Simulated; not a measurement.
What PBE and PBE0 cost for Li10

Li10 has 10 atoms, and is taken here as neutral and with spin multiplicity 3, which need not be its ground state. A run at the PBE0/def2-TZVP level (140 basis functions) took 7.0 s, on 4 threads of an AMD EPYC 9B14.

Neighbour distances: Li–Li 2.79 to 3.12 Å. Single points, computed with an electronic-structure code. Settings: def2-TZVP (140 functions); unrestricted; no search from other starts. Each run used 4 threads of an AMD EPYC 9B14.

Method  Energy (hartree)  Wall time  Notes
PBE     −74.95807         4.8 s      started from an earlier run
r²SCAN  −75.12479         10 s       started from an earlier run
PBE0    −74.99553         7.0 s

No ratio to PBE is drawn for r²SCAN or PBE0, because of different settings or a start from an earlier run. ⟨S²⟩ of the unrestricted determinant reaches 2.20, against 2.00 for a pure spin state.

The PBE0 run was launched with:
    dft run in.yaml --threads 4 --pin off --events-out ev --progress --plain --max-ram 3916MiB

Each time is the wall time of a single run on a host shared with other jobs, which makes it rough. The times of the program are those of a development build of December 2026. The results hold for the settings shown, and need not be converged.
